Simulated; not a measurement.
# Timings for CHBClF: PBE, CCSD(T) and more

CHBClF has 5 atoms, and is taken here as neutral and with spin multiplicity 1. A run at the CCSD(T)/def2-TZVPP level (149 basis functions) finished in 14 s, on 2 threads of an Intel Xeon Platinum 8488C (Sapphire Rapids). Every run below took under a minute.

Neighbour distances: B–Cl 1.74 Å, C–F 1.29 Å, B–C 1.29 Å, Cl–H 1.32 Å. Single points, computed with an electronic-structure code. Settings: def2-TZVPP (149 functions). Each one ran with 2 threads of an Intel Xeon Platinum 8488C (Sapphire Rapids).
- PBE-D4: 0.85 s; energy −623.12196 hartree
- r²SCAN-D4: 1.6 s; energy −623.36761 hartree
- B3LYP-D4: 1.4 s; energy −623.50355 hartree
- PBE0-D4: 1.2 s; energy −623.15152 hartree, HOMO–LUMO gap 3.75 eV
- ωB97M-V: 3.4 s; energy −623.40334 hartree
- CCSD(T) (8 frozen orbitals): 14 s; energy −622.68220 hartree, correlation energy −0.76268 hartree

At the same numerical settings on the same kind of machine, ωB97M-V took about 2.2 times as long as r²SCAN-D4, and CCSD(T) about 8.7 times.

The CCSD(T) run was launched with `dft run in.yaml --threads 2 --pin off --events-out ev --progress --plain --max-ram 4352MiB`.

Each time is the wall time of a single run on a shared host, where other jobs can slow it. The times of the program are those of a development build of December 2026. Unless noted, its times include a search for a lower state from other starts. Results belong to these settings; their convergence is not shown here.
